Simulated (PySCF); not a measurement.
# How long does PBE0 take for C5H6O2S2?

C5H6O2S2 (SMILES CS(=O)(=O)c1cccs1) has 15 atoms, and is taken here as neutral and with spin multiplicity 1. An NMR calculation at the PBE0/pcSseg-2 level (422 basis functions) needed 3.5 min in PySCF, on 2 threads of an Intel Xeon at 2.5 GHz. Every run below took under five minutes.

Neighbour distances: S–O 1.43 to 1.44 Å, C–S 1.70 to 1.77 Å, C–C 1.37 to 1.41 Å, C–H 1.08 to 1.09 Å. NMR calculations, run with PySCF 2.14.0 (with in-house routines). Settings: pcSseg-2 (422 functions); density fitting. Hardware for each run: 2 threads of an Intel Xeon at 2.5 GHz.
- KT3: 3.7 min; mean C shielding 67.9 ppm, mean H shielding 26.53 ppm, HOMO–LUMO gap 4.29 eV
- B97-2: 3.2 min; mean C shielding 62.3 ppm, mean H shielding 26.49 ppm, HOMO–LUMO gap 5.86 eV
- PBE0 (also field gradients): 3.5 min; mean C shielding 60.3 ppm, mean H shielding 26.35 ppm, HOMO–LUMO gap 6.15 eV
- ωB97X-D: 4.0 min; mean C shielding 58.5 ppm, mean H shielding 26.46 ppm, HOMO–LUMO gap 9.65 eV

At the same numerical settings on the same kind of machine, ωB97X-D took about 1.1 times as long as KT3. No ratio to KT3 is drawn for PBE0, since the runs differ in settings.

Times are wall-clock times, each measured once on a host shared with other jobs, which makes it rough. The results hold for the settings shown, and need not be converged.
